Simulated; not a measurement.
# What HF and r²SCAN cost for CH6AlFOSn

CH6AlFOSn has 11 atoms, and is taken here as neutral and with spin multiplicity 1. A run at the r²SCAN-D4/def2-SVP level (116 basis functions) needed 2.6 s, on 2 threads of an AMD EPYC 7R43 (Zen 3). Every run below took under ten seconds.

Neighbour distances include: Al–F 1.65 Å, Al–O 1.68 Å, Al–C 1.97 Å, Sn–H 1.82 Å. No bond of normal length joins CH4AlFO and SnH2, which come within 2.61 Å. Single points, computed with an electronic-structure code. Each run used 2 threads of an AMD EPYC 7R43 (Zen 3).

| Method | Basis | Energy (hartree) | HOMO–LUMO gap (eV) | Wall time | Notes |
| --- | --- | --- | --- | --- | --- |
| r²SCAN-D4 | def2-SVP (116 functions) | −673.32158 | 3.17 | 2.6 s | no search from other starts; core potential |
| HF | STO-3G (57 functions) | −6415.11951 | – | 0.63 s |  |

No cost ratio is given, since the runs differ in settings.

The r²SCAN-D4/def2-SVP run was launched with `dft run input.yaml --threads 2 --pin off --max-ram 4350MiB --events-out events.jsonl --progress --plain --runs-dir runs`.

Each time is the wall time of a single run on a host shared with other jobs, which makes it rough. The program was a development build of December 2026, and later builds may differ in speed. Unless noted, its times include a search for a lower state from other starts. The results hold for the settings shown, and need not be converged.
